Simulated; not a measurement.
# CH3LiN at 2 levels of theory: results, times and hardware

CH3LiN has 6 atoms, and is taken here with a charge of −1 and with spin multiplicity 1. A run at the r²SCAN-D4/def2-SVPD level (76 basis functions) took 3.3 s, on 1 thread of an Intel Xeon at 2.5 GHz (Skylake/Cascade Lake). Every run below took under ten seconds.

Neighbour distances: C–N 1.14 Å, C–H 1.07 Å, Li–H 1.55 to 1.56 Å. No bond of normal length joins CHN and LiH2, which come within 2.15 Å. Single points, run with an electronic-structure code. Hardware for each run: 1 thread of an Intel Xeon at 2.5 GHz (Skylake/Cascade Lake).
- r²SCAN-D4 (def2-SVPD, 76 functions; no search from other starts): 3.3 s; energy −101.96831 hartree
- HF (STO-3G, 18 functions): 0.28 s; energy −100.04324 hartree

No ratio is drawn from the two times, since the runs differ in settings.

The r²SCAN-D4/def2-SVPD run was launched with `dft run input.yaml --threads 1 --pin off --max-ram 2610MiB --events-out events.jsonl --progress --plain --runs-dir runs`.

Each time is the wall time of a single run on a host shared with other jobs, which makes it rough. The program was a development build of December 2026, and later builds may differ in speed. Unless noted, its times include a search for a lower state from other starts. The results hold for the settings shown, and need not be converged.
